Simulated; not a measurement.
Ru2O6: results and run times by method

Ru2O6 has 8 atoms, and is taken here as neutral and with spin multiplicity 1. A run at the CCSD(T)/def2-SVP level (146 basis functions) needed 4.2 min, on 4 threads of an Arm Neoverse V2, building on an earlier run.

Neighbour distances: Ru–Ru 2.56 Å, Ru–O 1.64 to 1.96 Å, O–O 1.35 Å. Single points, run with an electronic-structure code. Settings: no search from other starts. Hardware for each run: 4 threads of an Arm Neoverse V2.

Method        Basis                      Energy (hartree)  Correlation energy (hartree)  HOMO–LUMO gap (eV)  Dipole (D)  Wall time  Notes
PBE-D4        def2-TZVP (266 functions)  −640.83343        –                             0.44                0.25        4.1 s      core potential; started from an earlier run; also forces
r²SCAN-D4     def2-TZVP (266 functions)  −641.03881        –                             0.52                –           7.5 s      core potential; started from an earlier run
HF            STO-3G (84 functions)      −9238.20925       –                             7.36                –           2.6 s
CAM-B3LYP-D4  def2-TZVP (266 functions)  −640.81677        –                             3.58                –           20 s       core potential; started from an earlier run
LC-ωPBE       def2-TZVP (266 functions)  −640.75073        –                             5.39                –           15 s       core potential; started from an earlier run
PBE0-D4       def2-TZVP (266 functions)  −640.58374        –                             1.74                –           14 s       core potential; started from an earlier run
PBE-QIDH      def2-TZVP (266 functions)  −640.22296        –                             –                   –           17 s       6 frozen orbitals; core potential; started from an earlier run
MP2           def2-TZVP (266 functions)  −639.65561        −2.61573                      –                   –           41 s       6 frozen orbitals; core potential; started from an earlier run
CCSD(T)       def2-SVP (146 functions)   −638.49437        −2.10633                      –                   –           4.2 min    6 frozen orbitals; core potential; started from an earlier run

No ratio to PBE-D4/def2-TZVP is drawn for the higher levels, since the runs differ in settings. The T1 diagnostic reaches 0.046, so coupled cluster is less dependable here than usual.

The CCSD(T)/def2-SVP run was launched with:
    dft run in.yaml --threads 4 --pin off --events-out ev --progress --plain --max-ram 4787MiB

Times are wall-clock times, each measured once on a shared host, where other jobs can slow it. The times of the program are those of a development build of December 2026. The results hold for the settings shown, and need not be converged.
